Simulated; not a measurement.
Timings for C5H7ClSi: HF and r²SCAN

C5H7ClSi (SMILES [SiH3]C1(Cl)C=CC=C1) has 14 atoms, and is taken here as neutral and with spin multiplicity 1. A run at the r²SCAN-D4/def2-SVP level (141 basis functions) needed 9.0 s, on 2 threads of an AMD EPYC (Zen 3). Every run below took under ten seconds.

Neighbour distances include: C–Cl 1.77 Å, Si–C 1.94 Å, C–C 1.35 to 1.47 Å, Si–H 1.46 Å. Single points, run with an electronic-structure code. Each one ran with 2 threads of an AMD EPYC (Zen 3).

Method     Basis                     Energy (hartree)  HOMO–LUMO gap (eV)  Wall time  Notes
r²SCAN-D4  def2-SVP (141 functions)  −943.84113        3.80                9.0 s      no search from other starts
HF         STO-3G (50 functions)     −931.22673        –                   2.1 s

No cost ratio is given, since the runs differ in settings.

The r²SCAN-D4/def2-SVP run was launched with:
    dft run input.yaml --threads 2 --pin off --max-ram 5220MiB --events-out events.jsonl --progress --plain --runs-dir runs

Times are wall-clock times, each measured once on a shared host, where other jobs can slow it. The program was a development build of December 2026, and later builds may differ in speed. Unless noted, its times include a search for a lower state from other starts. The results hold for the settings shown, and need not be converged.
